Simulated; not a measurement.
# The cost of calculations on AsF

AsF has 2 atoms, and is taken here as neutral and with spin multiplicity 3, which need not be its ground state. A run at the CCSDT(Q)/aug-cc-pVDZ level (59 basis functions) needed 84 s, on 1 thread of an Arm Neoverse V2. Every run below took under five minutes.

No bond of normal length joins F and As, which come within 2.23 Å. Single points, run with an electronic-structure code. Settings: aug-cc-pVDZ (59 functions). Each run used 1 thread of an Arm Neoverse V2.

| Method | Energy (hartree) | Correlation energy (hartree) | Wall time | Notes |
| --- | --- | --- | --- | --- |
| LDA | −2331.69508 | – | 0.66 s | unrestricted |
| PBE | −2335.21091 | – | 1.3 s | unrestricted |
| r²SCAN | −2335.57829 | – | 3.2 s | unrestricted |
| HF | −2333.57045 | – | 2.4 s | unrestricted |
| B3LYP | −2335.67530 | – | 1.9 s | unrestricted |
| PBE0 | −2335.26274 | – | 1.8 s | unrestricted |
| ωB97M-V | −2335.48527 | – | 6.5 s | unrestricted |
| B2PLYP | −2335.15449 | – | 3.2 s | 15 frozen orbitals; unrestricted |
| MP2 | −2333.88199 | −0.31683 | 6.5 s | 10 frozen orbitals; restricted open-shell |
| RPA@PBE | −2334.00403 | −0.47286 | 2.1 s | 15 frozen orbitals; unrestricted |
| CCSD(T) | −2333.88657 | −0.31612 | 25 s | 15 frozen orbitals; unrestricted |
| CCSDT(Q) | −2333.88947 | −0.31902 | 84 s | 15 frozen orbitals; unrestricted |

No ratio to PBE is drawn for the higher levels, because of different settings or searches for a lower state. CCSDT(Q) lies 2.90 millihartree below CCSD(T).

The CCSDT(Q) run was launched with `dft run in.yaml --threads 1 --pin off --events-out ev --progress --plain --max-ram 2393MiB`.

Each time is the wall time of a single run on a host shared with other jobs, which makes it rough. The times of the program are those of a development build of December 2026. Unless noted, its times include a search for a lower state from other starts. Results belong to these settings; their convergence is not shown here.
